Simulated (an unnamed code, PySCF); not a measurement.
# The cost of calculations on C3H4O2

C3H4O2 (SMILES O=CCC=O) has 9 atoms, and is taken here as neutral and with spin multiplicity 1. A run at the CCSD(T)/def2-SVP level (90 basis functions) finished in 28 s in the unnamed code, on 1 thread of an Intel Xeon Platinum 8259CL (Cascade Lake).

Neighbour distances: C–O 1.20 Å, C–C 1.51 Å, C–H 1.09 to 1.11 Å. Single points, run with the unnamed code. Settings: def2-SVP (90 functions). Each one ran with 1 thread of an Intel Xeon Platinum 8259CL (Cascade Lake).

| Method | Energy (hartree) | Correlation energy (hartree) | HOMO–LUMO gap (eV) | Wall time | Notes |
| --- | --- | --- | --- | --- | --- |
| BLYP | −266.86852 | – | 3.40 | 6.6 s |  |
| PBE | −266.63745 | – | 3.36 | 6.3 s |  |
| r²SCAN | −266.79303 | – | 3.89 | 9.0 s |  |
| HF | −265.42788 | – | 14.52 | 3.3 s |  |
| CAM-B3LYP | −266.82400 | – | 8.80 | 8.1 s |  |
| PBE0 | −266.64260 | – | 6.11 | 7.8 s |  |
| ωB97X | −266.87173 | – | 10.92 | 26 s |  |
| MP2 | −266.18181 | −0.75394 | – | 3.9 s | 5 frozen orbitals |
| CCSD(T) | −266.23960 | −0.81173 | – | 28 s | 5 frozen orbitals |

On like hardware and at like settings, PBE0 took about 1.2 times as long as PBE, and MP2 about 0.62 times. A ratio under one can come from fewer iterations or a quieter host. No ratio to PBE is drawn for r²SCAN or CCSD(T), since the runs differ in settings. MP2 gives 93 % of the correlation energy of CCSD(T).

Another geometry was used too. Neighbour distances: C–O 1.20 Å, C–C 1.51 Å, C–H 1.10 to 1.12 Å. Single points, computed with PySCF 2.14.0 (with in-house routines). Settings: def2-TZVP (179 functions); density fitting. Each one ran with 1 thread of an Arm Neoverse N1.

| Method | Energy (hartree) | HOMO–LUMO gap (eV) | Dipole (D) |
| --- | --- | --- | --- |
| PBE-D3(BJ) | −266.95082 | 3.43 | 2.80 |
| r²SCAN-D3(BJ) | −267.10704 | 3.98 | 2.93 |
| HF | −265.74198 | 14.65 | 3.43 |
| PBE0-D3(BJ) | −266.95288 | 6.23 | 2.99 |

The CCSD(T)/def2-SVP run was launched with `dft run input.yaml --threads 1 --pin off --max-ram 2610MiB --events-out events.jsonl --progress --plain --runs-dir runs`.

Each time is the wall time of a single run on a shared host, where other jobs can slow it. The times of the unnamed code are those of a development build of December 2026. Unless noted, its times include a search for a lower state from other starts. Results belong to these settings; their convergence is not shown here.
